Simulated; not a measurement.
# What PBE and r²SCAN cost for AuTl2F3

The system is a crystal of composition AuTl2F3. A run at the r²SCAN level (6 atoms, 6×6×6 k mesh) needed 23 s, on 1 thread of an Intel Xeon Platinum 8488C (Sapphire Rapids). Every run below took under five minutes.

Starting cell: 6 atoms, space group Cmmm, edges of 5.498, 5.498 and 4.812 Å, angles of 90°, 90° and 101.7°, 23.74 Å³ per atom. Relaxation of cell and atoms, computed with an electronic-structure code. Settings: plane waves to 420 eV with PAW; a 6×6×6 k mesh; no spin polarisation. PBE took 64 s on 1 thread of an Intel Xeon Platinum 8488C (Sapphire Rapids). Result: relaxed volume 23.86 Å³/atom, gap 1.15 eV.

Another cell: 6 atoms, space group Cmmm, edges of 5.519, 5.519 and 4.772 Å, angles of 90°, 90° and 100°, 23.86 Å³ per atom. Single point with forces and stress, run with an electronic-structure code. Settings: plane waves to 500 eV with PAW; a 6×6×6 k mesh; no spin polarisation. r²SCAN took 23 s on 1 thread of an Intel Xeon Platinum 8488C (Sapphire Rapids). Result: gap 1.42 eV, pressure −2.2 GPa, largest force 0.254 eV/Å.

The r²SCAN run was launched with `dft run input.yaml --threads 1 --pin off --max-ram 2560MiB --backend cpu --events-out ev --progress --plain --runs-dir out`.

Each time is the wall time of a single run on a host shared with other jobs, which makes it rough. The program was a development build of December 2026, and later builds may differ in speed. Gaps are read on the k mesh, which can miss the band edges. The results hold for the settings shown, and need not be converged.
